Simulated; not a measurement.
# How long does HSE06 take for MnIn31O48?

The system is a supercell of composition MnIn31O48 with a charge of −1 per cell. A run at the HSE06 level (80 atoms, 1×1×1 shifted k mesh) took 58 s, on one NVIDIA GB200 GPU and 8 threads of an Arm Neoverse V2. Every run below took under a minute.

Cell: 80 atoms, edges of 10.161 Å, angles of 90°, 13.12 Å³ per atom. Single point with forces, populations and analysis of states, computed with an electronic-structure code. Settings: plane waves to 420 eV with PAW; a 1×1×1 shifted k mesh; spin-polarised; symmetry off. HSE06 took 58 s on one NVIDIA GB200 GPU and 8 threads of an Arm Neoverse V2. Result: gap 0.24 eV, largest force 0.242 eV/Å, net moment 3.00 μB.

At one k point in this cell, the results of HSE06 may be off.

Starting cell: 80 atoms, edges of 10.161 Å, angles of 90°, 13.12 Å³ per atom. Its atoms' positions may differ from those above. Relaxation of the atoms, computed with an electronic-structure code. Further output: populations. Settings: plane waves to 420 eV with PAW; a 1×1×1 shifted k mesh; spin-polarised; symmetry off. PBEsol took 14 s on one NVIDIA GB200 GPU and 8 threads of an Arm Neoverse V2. Result: gap 0.01 eV, net moment 3.65 μB.

The HSE06 run was launched with `dft run in.yaml --threads 8 --pin off --max-ram 118750MiB --runs-dir r --events-out ev --progress --plain --backend cuda --devices 0, --max-vram 170GiB`.

Times are wall-clock times, each measured once on a shared host, where other jobs can slow it. Other jobs may have used the GPU too. The times of the program are those of a development build of December 2026. With spin, its times can include a search for a lower state. Gaps lie between the cell's highest filled and lowest empty level on the k mesh. Results belong to these settings; their convergence is not shown here.
